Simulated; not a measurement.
# Timings for CH2FOS: HF and r²SCAN

CH2FOS (SMILES [O]SCF) has 6 atoms, and is taken here as neutral and with spin multiplicity 2. A run at the r²SCAN-D4/def2-SVP level (70 basis functions) needed 2.9 s, on 1 thread of an Arm Neoverse V1.

Neighbour distances: S–O 1.47 Å, C–S 1.86 Å, C–F 1.36 Å, C–H 1.09 Å. Single points, run with an electronic-structure code. Settings: unrestricted. Each one ran with 1 thread of an Arm Neoverse V1.

| Method | Basis | Energy (hartree) | Wall time | Notes |
| --- | --- | --- | --- | --- |
| r²SCAN-D4 | def2-SVP (70 functions) | −612.07220 | 2.9 s | no search from other starts |
| HF | STO-3G (26 functions) | −603.54400 | 0.26 s |  |

No cost ratio is given, since the runs differ in settings.

The r²SCAN-D4/def2-SVP run was launched with `dft run input.yaml --threads 1 --pin off --max-ram 2610MiB --events-out events.jsonl --progress --plain --runs-dir runs`.

Times are wall-clock times, each measured once on a shared host, where other jobs can slow it. The program was a development build of December 2026, and later builds may differ in speed. Unless noted, its times include a search for a lower state from other starts. The results hold for the settings shown, and need not be converged.
